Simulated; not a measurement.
What LDA and CCSD(T) cost for C2H7ClSSi

C2H7ClSSi (SMILES CC[SiH](S)Cl) has 12 atoms, and is taken here as neutral and with spin multiplicity 1. A run at the CCSD(T)/def2-TZVPP level (286 basis functions) finished in 89 s, on 4 threads of an Intel Xeon 6975P-C (Granite Rapids).

Neighbour distances include: Si–Cl 2.06 Å, Si–S 2.13 Å, Si–C 1.86 Å, C–C 1.53 Å. Single points, computed with an electronic-structure code. Hardware for each run: 4 threads of an Intel Xeon 6975P-C (Granite Rapids).

Method     Basis                       Energy (hartree)  Correlation energy (hartree)  HOMO–LUMO gap (eV)  Dipole (D)  Wall time  Notes
LDA        def2-TZVPP (286 functions)  −1223.68382       –                             5.66                –           1.2 s
BLYP-D4    def2-TZVPP (286 functions)  −1228.43093       –                             5.63                –           1.7 s
B97M-V     def2-TZVPP (286 functions)  −1228.18452       –                             6.29                –           5.5 s
r²SCAN-D4  def2-TZVPP (286 functions)  −1228.34335       –                             6.33                1.37        3.4 s      also forces
HSE06-D4   def2-TZVPP (286 functions)  −1227.94515       –                             7.12                –           3.1 s
PBE0-D4    def2-TZVPP (286 functions)  −1227.97271       –                             7.90                –           2.6 s
ωB97X-V    def2-TZVPP (286 functions)  −1228.27949       –                             12.41               –           6.0 s
PBE-QIDH   def2-TZVPP (286 functions)  −1227.70171       –                             –                   –           4.5 s      17 frozen orbitals
MP2        def2-QZVPP (534 functions)  −1226.88754       −0.91056                      –                   –           32 s       17 frozen orbitals
RPA@PBE    def2-TZVPP (286 functions)  −1227.32165       −1.44084                      –                   –           6.5 s      17 frozen orbitals
CCSD(T)    def2-TZVPP (286 functions)  −1226.88888       −0.94861                      –                   –           89 s       17 frozen orbitals

With matching settings and hardware, PBE-QIDH/def2-TZVPP took about 3.7 times as long as LDA/def2-TZVPP, RPA@PBE/def2-TZVPP about 5.4 times and CCSD(T)/def2-TZVPP about 74 times. No ratio to LDA/def2-TZVPP is drawn for r²SCAN-D4/def2-TZVPP or MP2/def2-QZVPP, since the runs differ in settings.

The CCSD(T)/def2-TZVPP run was launched with:
    dft run in.yaml --threads 4 --pin off --events-out ev --progress --plain --max-ram 10444MiB

Each time is the wall time of a single run on a shared host, where other jobs can slow it. The times of the program are those of a development build of December 2026. Unless noted, its times include a search for a lower state from other starts. Results belong to these settings; their convergence is not shown here.
